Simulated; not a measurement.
# The cost of calculations on NbH3O4

NbH3O4 has 8 atoms, and is taken here with a charge of +1 and with spin multiplicity 2. A run at the PBE0-D4/def2-TZVP level (182 basis functions) finished in 5.5 s, on 4 threads of an Arm Neoverse V2, building on an earlier run. Every run below took under ten seconds.

Neighbour distances: Nb–O 1.71 to 2.45 Å, O–O 1.48 Å, Nb–H 1.79 Å, O–H 0.97 to 0.98 Å. Single points, run with an electronic-structure code. Settings: def2-TZVP (182 functions); unrestricted; no search from other starts; core potential; started from an earlier run. Each run used 4 threads of an Arm Neoverse V2.

| Method | Energy (hartree) | Wall time |
| --- | --- | --- |
| PBE-D4 | −359.24076 | 3.5 s |
| r²SCAN-D4 | −359.39099 | 7.5 s |
| PBE0-D4 | −359.14418 | 5.5 s |

No ratio to PBE-D4 is drawn for r²SCAN-D4 or PBE0-D4, because of a start from an earlier run.

The PBE0-D4 run was launched with `dft run in.yaml --threads 4 --pin off --events-out ev --progress --plain --max-ram 3916MiB`.

Times are wall-clock times, each measured once on a host shared with other jobs, which makes it rough. The program was a development build of December 2026, and later builds may differ in speed. The results hold for the settings shown, and need not be converged.
